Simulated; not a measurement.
# SiSbH2: results and run times by method

SiSbH2 (SMILES [SiH2]=[Sb]) has 4 atoms, and is taken here as neutral and with spin multiplicity 2. A run at the CCSD(T)/def2-TZVPP level (120 basis functions) finished in 2.3 min, on 1 thread of an Intel Xeon at 2.5 GHz (Skylake/Cascade Lake). Every run below took under five minutes.

Neighbour distances: Si–Sb 2.39 Å, Si–H 1.49 Å. Single points, run with an electronic-structure code. Settings: unrestricted; core potential. Hardware for each run: 1 thread of an Intel Xeon at 2.5 GHz (Skylake/Cascade Lake).

| Method | Basis | Energy (hartree) | Correlation energy (hartree) | Dipole (D) | Wall time | Notes |
| --- | --- | --- | --- | --- | --- | --- |
| PBE0 | def2-TZVPD (117 functions) | −530.79985 | – | 0.46 | 17 s | also forces |
| CCSD(T) | def2-TZVPP (120 functions) | −529.80753 | −0.45914 | – | 2.3 min | 9 frozen orbitals |

No ratio is drawn from the two times, since the runs differ in settings. ⟨S²⟩ of the unrestricted determinant reaches 1.32, against 0.75 for a pure spin state. The T1 diagnostic reaches 0.046, so coupled cluster is less dependable here than usual.

Another geometry was used too. Neighbour distances: Si–Sb 2.37 Å, Si–H 1.46 Å. Single point, computed with an electronic-structure code. Settings: def2-SVP (54 functions); unrestricted; no search from other starts; core potential. r²SCAN-D4 took 5.9 s on 1 thread of an Intel Xeon at 2.5 GHz (Skylake/Cascade Lake). Result: energy −530.87596 hartree.

The CCSD(T)/def2-TZVPP run was launched with `dft run input.yaml --threads 1 --pin off --max-ram 2610MiB --events-out events.jsonl --progress --plain --runs-dir runs`.

Each time is the wall time of a single run on a shared host, where other jobs can slow it. The program was a development build of December 2026, and later builds may differ in speed. Unless noted, its times include a search for a lower state from other starts. Results belong to these settings; their convergence is not shown here.
